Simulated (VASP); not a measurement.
# AgCuF5: results and run times by method

The system is a periodic cell of composition AgCuF5. A run at the r²SCAN+U level (7 atoms, 3×4×5 shifted k mesh) took 28 min in VASP, with 1 MPI rank on an AMD EPYC (Zen 5).

Cell: 7 atoms, space group P-1, edges of 5.604, 5.040 and 3.752 Å, angles of 107.6°, 98.8° and 89.6°, 14.25 Å³ per atom. Single points with forces and stress, run with VASP 6.6.1. Settings: a 3×4×5 shifted k mesh.

| Method | Basis | Gap (eV) | Pressure (GPa) | Largest force (eV/Å) | Net moment (μB) | Wall time | Hardware | Notes |
| --- | --- | --- | --- | --- | --- | --- | --- | --- |
| RPBE | PAW (Ag, Cu, F), 600 eV | none | 4.3 | 1.041 | – | 1.8 min | 1 MPI rank, Intel Xeon Platinum 8488C (Sapphire Rapids) | no spin polarisation; also fields on a grid |
| r²SCAN+U | PAW (Ag, Cu, F), 660 eV | none | −4.3 | 0.781 | 0.10 | 28 min | 1 MPI rank, AMD EPYC (Zen 5) | U = 1 eV on Ag; spin-polarised; also populations |

No ratio is drawn from the two times, since the runs differ in hardware and settings. The forces show that the atoms are well away from equilibrium. The time of r²SCAN+U includes a first step with PBE, which took 5.3 min.

Each step of the r²SCAN+U run was launched with `mpirun -np 1 vasp_std > vasp.out`.

Each time is the wall time of a single run on a shared host, where other jobs can slow it. The results hold for the settings shown, and need not be converged.
